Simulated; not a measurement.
# What PBE and r²SCAN cost for LaAl3N4

The system is a crystal of composition LaAl3N4. A run at the r²SCAN level (8 atoms, 8×8×8 k mesh) needed 15 s, on 2 threads of an Arm Neoverse V1.

Cell: 8 atoms, space group I4/mmm, edges of 5.358 Å, angles of 127.7°, 127.7° and 77.1°, 11.67 Å³ per atom. Single points with forces, stress and bands on a path, run with an electronic-structure code. Settings: an 8×8×8 k mesh; no spin polarisation. Hardware for each run: 2 threads of an Arm Neoverse V1.
- PBE (plane waves to 420 eV with PAW): 5.9 s; gap 0.19 eV, pressure 3.0 GPa, largest force 0.181 eV/Å
- r²SCAN (plane waves to 500 eV with PAW): 15 s; gap 0.69 eV, pressure 0.0 GPa, largest force 0.000 eV/Å

No ratio is drawn from the two times, since the runs differ in settings.

The r²SCAN run was launched with `dft run input.yaml --threads 2 --pin off --max-ram 3686MiB --backend cpu --events-out ev --progress --plain --runs-dir out`.

Each time is the wall time of a single run on a host shared with other jobs, which makes it rough. The times of the program are those of a development build of December 2026. Gaps are read on the k mesh, which can miss the band edges. Results belong to these settings; their convergence is not shown here.
